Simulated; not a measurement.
# The cost of calculations on CH3NSn

CH3NSn has 6 atoms, and is taken here as neutral and with spin multiplicity 3, which need not be its ground state. A run at the PBE0-D4/def2-TZVP level (130 basis functions) took 8.5 s, on 4 threads of an Arm Neoverse V1. Every run below took under a minute.

Neighbour distances: Sn–C 2.13 Å, C–N 1.17 Å, Sn–H 1.71 Å. Single points, computed with an electronic-structure code. Settings: def2-TZVP (130 functions); unrestricted; no search from other starts; core potential. Each run used 4 threads of an Arm Neoverse V1.

| Method | Energy (hartree) | Wall time | Notes |
| --- | --- | --- | --- |
| PBE-D4 | −308.60990 | 9.0 s | started from an earlier run |
| r²SCAN-D4 | −308.76096 | 28 s | started from an earlier run |
| PBE0-D4 | −308.62577 | 8.5 s |  |

No ratio to PBE-D4 is drawn for r²SCAN-D4 or PBE0-D4, because of different settings or a start from an earlier run.

The PBE0-D4 run was launched with `dft run in.yaml --threads 4 --pin off --events-out ev --progress --plain --max-ram 3916MiB`.

Each time is the wall time of a single run on a host shared with other jobs, which makes it rough. The program was a development build of December 2026, and later builds may differ in speed. Results belong to these settings; their convergence is not shown here.
